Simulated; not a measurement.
# The cost of calculations on C6H13N

C6H13N (SMILES CC1CNC(C)C1) has 20 atoms, and is taken here as neutral and with spin multiplicity 1. A run at the CCSD(T)/def2-SVP level (163 basis functions) took 54 s, on 4 threads of an Arm Neoverse V1.

Neighbour distances: C–N 1.46 to 1.47 Å, C–C 1.52 to 1.55 Å, N–H 1.02 Å, C–H 1.10 to 1.11 Å. Single points, computed with an electronic-structure code. Hardware for each run: 4 threads of an Arm Neoverse V1.
- MP2 (def2-TZVPP, 399 functions; 7 frozen orbitals): 12 s; energy −290.57743 hartree, correlation energy −1.25233 hartree
- CCSD(T) (def2-SVP, 163 functions; 7 frozen orbitals): 54 s; energy −290.15205 hartree, correlation energy −1.14217 hartree

No cost ratio is given, since the runs differ in settings.

Another geometry was used too. Neighbour distances: C–N 1.45 to 1.46 Å, C–C 1.52 to 1.54 Å, N–H 1.01 Å, C–H 1.09 to 1.10 Å. Single point, computed with an electronic-structure code. Settings: def2-SVP (163 functions); no search from other starts. r²SCAN-D4 took 2.2 s on 4 threads of an Arm Neoverse V1. Result: energy −290.81987 hartree.

The CCSD(T)/def2-SVP run was launched with `dft run input.yaml --threads 4 --pin off --max-ram 7830MiB --events-out events.jsonl --progress --plain --runs-dir runs`.

Times are wall-clock times, each measured once on a host shared with other jobs, which makes it rough. The program was a development build of December 2026, and later builds may differ in speed. Unless noted, its times include a search for a lower state from other starts. Results belong to these settings; their convergence is not shown here.
